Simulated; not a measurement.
# CH3GaO3 at 8 levels of theory: results, times and hardware

CH3GaO3 has 8 atoms, and is taken here with a charge of +1 and with spin multiplicity 2. A run at the CCSD(T)/def2-TZVPP level (214 basis functions) finished in 7.0 s, on one NVIDIA H100 GPU and 2 threads of an AMD EPYC 7R13 (Zen 3). Every run below took under a minute.

Neighbour distances include: Ga–O 1.78 Å, Ga–C 2.02 Å, C–O 1.20 Å, O–H 0.96 Å. Single points, run with an electronic-structure code. Settings: unrestricted.

| Method | Basis | Energy (hartree) | Correlation energy (hartree) | Wall time | Hardware | Notes |
| --- | --- | --- | --- | --- | --- | --- |
| PBE-D4 | def2-TZVPP (214 functions) | −2189.68618 | – | 24 s | 2 threads, AMD EPYC 7R13 (Zen 3) |  |
| r²SCAN-D4 | def2-TZVPP (214 functions) | −2190.10933 | – | 27 s | 2 threads, AMD EPYC 7R13 (Zen 3) |  |
| B3LYP-D4 | def2-TZVPP (214 functions) | −2190.30095 | – | 17 s | 2 threads, AMD EPYC 7R13 (Zen 3) |  |
| PBE0-D4 | def2-TZVPP (214 functions) | −2189.70485 | – | 13 s | 2 threads, AMD EPYC 7R13 (Zen 3) |  |
| ωB97M-V | def2-TZVPP (214 functions) | −2190.05808 | – | 23 s | 2 threads, AMD EPYC 7R13 (Zen 3) |  |
| B2PLYP | def2-TZVPP (214 functions) | −2189.70577 | – | 26 s | 2 threads, AMD EPYC 7R13 (Zen 3) | 13 frozen orbitals |
| MP2 | def2-QZVPP (407 functions) | −2188.69133 | −1.34829 | 7.5 s | 1 × NVIDIA H100 + 2 threads, AMD EPYC 7R13 (Zen 3) | 13 frozen orbitals |
| CCSD(T) | def2-TZVPP (214 functions) | −2188.39264 | −1.10266 | 7.0 s | 1 × NVIDIA H100 + 2 threads, AMD EPYC 7R13 (Zen 3) | 13 frozen orbitals |

No ratio to PBE-D4/def2-TZVPP is drawn for the higher levels, because of different hardware or settings or searches for a lower state.

The CCSD(T)/def2-TZVPP run was launched with `dft run in.yaml --threads 2 --pin off --events-out ev --progress --plain --max-ram 22528MiB --backend cuda --devices 0, --max-vram 18GiB`.

Times are wall-clock times, each measured once on a host shared with other jobs, which makes it rough. Other jobs may have used the GPU too. The times of the program are those of a development build of December 2026. Unless noted, its times include a search for a lower state from other starts. The results hold for the settings shown, and need not be converged.
